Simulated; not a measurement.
How long does CCSD(T) take for C4H8AlF?

C4H8AlF (SMILES C=[C](C)[Al]([CH3])[F]) has 14 atoms, and is taken here as neutral and with spin multiplicity 1. A run at the CCSD(T)/def2-SVP level (128 basis functions) took 26 s, on 2 threads of an Arm Neoverse V1.

Neighbour distances: Al–F 1.67 Å, Al–C 1.94 to 1.95 Å, C–C 1.35 to 1.51 Å, C–H 1.10 Å. Single points, run with an electronic-structure code. Each one ran with 2 threads of an Arm Neoverse V1.

Method   Basis                       Energy (hartree)  Correlation energy (hartree)  Wall time  Notes
MP2      def2-TZVPP (309 functions)  −498.67376        −1.00412                      11 s       10 frozen orbitals
CCSD(T)  def2-SVP (128 functions)    −498.16983        −0.88452                      26 s       10 frozen orbitals

No cost ratio is given, since the runs differ in settings.

Another geometry was used too. Neighbour distances: Al–F 1.66 Å, Al–C 1.99 Å, C–C 1.33 to 1.50 Å, C–H 1.08 to 1.10 Å. Single point, run with an electronic-structure code. Settings: def2-SVP (128 functions); no search from other starts. r²SCAN-D4 took 2.9 s on 2 threads of an Arm Neoverse V1. Result: energy −499.13704 hartree.

The CCSD(T)/def2-SVP run was launched with:
    dft run input.yaml --threads 2 --pin off --max-ram 4350MiB --events-out events.jsonl --progress --plain --runs-dir runs

Each time is the wall time of a single run on a host shared with other jobs, which makes it rough. The program was a development build of December 2026, and later builds may differ in speed. Unless noted, its times include a search for a lower state from other starts. The results hold for the settings shown, and need not be converged.
